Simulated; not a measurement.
# PaAs at 2 levels of theory: results, times and hardware

The system is a periodic cell of composition PaAs. A run at the r²SCAN level (2 atoms, 10×10×10 k mesh) took 41 s, on 2 threads of an Arm Neoverse V2. Every run below took under a minute.

Cell: 2 atoms, edges of 4.097 Å, angles of 59.9°, 24.25 Å³ per atom. Single points with forces and stress, run with an electronic-structure code. Settings: a 10×10×10 k mesh. Each run used 2 threads of an Arm Neoverse V2.
- PBE (plane waves to 420 eV with PAW; no spin polarisation): 2.5 s; no gap, pressure 0.0 GPa
- r²SCAN (plane waves to 500 eV with PAW; spin-polarised; also populations and fields on a grid): 41 s; no gap, pressure −0.5 GPa

No ratio is drawn from the two times, since the runs differ in settings.

The r²SCAN run was launched with `dft run input.yaml --threads 2 --pin off --max-ram 3072MiB --backend cpu --events-out ev --progress --plain --runs-dir out`.

Each time is the wall time of a single run on a shared host, where other jobs can slow it. The program was a development build of December 2026, and later builds may differ in speed. With spin, its times can include a search for a lower state. Some runs may not have reached the lowest state. The results hold for the settings shown, and need not be converged.
